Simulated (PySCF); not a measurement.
# Timings for PbH2O: revPBE and M06-L

PbH2O has 4 atoms, and is taken here with a charge of +2 and with spin multiplicity 1. A run at the M06-L level (50 basis functions) took 1.3 s in PySCF, on 2 threads of an Arm Neoverse V2, building on an earlier run. Every run below took under ten seconds.

Neighbour distances: Pb–O 2.32 Å, O–H 0.98 Å. Single points with forces, run with PySCF 2.14.0. Settings: Pb def2-SVP with ECP60, O def2-SVP, H def2-SVP (50 functions); density fitting; started from an earlier run. Each run used 2 threads of an Arm Neoverse V2.
- revPBE: 0.90 s; energy −268.59659 hartree, HOMO–LUMO gap 4.22 eV
- M06-L: 1.3 s; energy −268.66317 hartree, HOMO–LUMO gap 4.99 eV

No cost ratio is given, because of a start from an earlier run.

The M06-L run was launched with `OMP_NUM_THREADS=2 python run.py`.

Times are wall-clock times, each measured once on a shared host, where other jobs can slow it. The results hold for the settings shown, and need not be converged.
